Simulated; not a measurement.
Pd4ZnF3: results and run times by method

The system is a crystal of composition Pd4ZnF3. A run at the r²SCAN level (8 atoms, 6×6×10 k mesh) took 46 s, on 1 thread of an Intel Xeon 6975P-C (Granite Rapids).

Cell: 8 atoms, space group Cmmm, edges of 7.057, 7.057 and 2.970 Å, angles of 90°, 90° and 125.9°, 14.98 Å³ per atom. Single points with forces and stress, computed with an electronic-structure code. Settings: a 6×6×10 k mesh; no spin polarisation. Each one ran with 1 thread of an Intel Xeon 6975P-C (Granite Rapids).

Method  Basis        Gap (eV)  Pressure (GPa)  Largest force (eV/Å)  Wall time  Notes
PBE     PAW, 420 eV  none      0.0             0.002                 2.1 min    also bands on a path, DOS, Bader charges, populations and fields on a grid
r²SCAN  PAW, 500 eV  none      −4.6            0.154                 46 s

No cost ratio is given, since the runs differ in settings.

The r²SCAN run was launched with:
    dft run input.yaml --threads 1 --pin off --max-ram 2560MiB --backend cpu --events-out ev --progress --plain --runs-dir out

Each time is the wall time of a single run on a host shared with other jobs, which makes it rough. The program was a development build of December 2026, and later builds may differ in speed. Results belong to these settings; their convergence is not shown here.
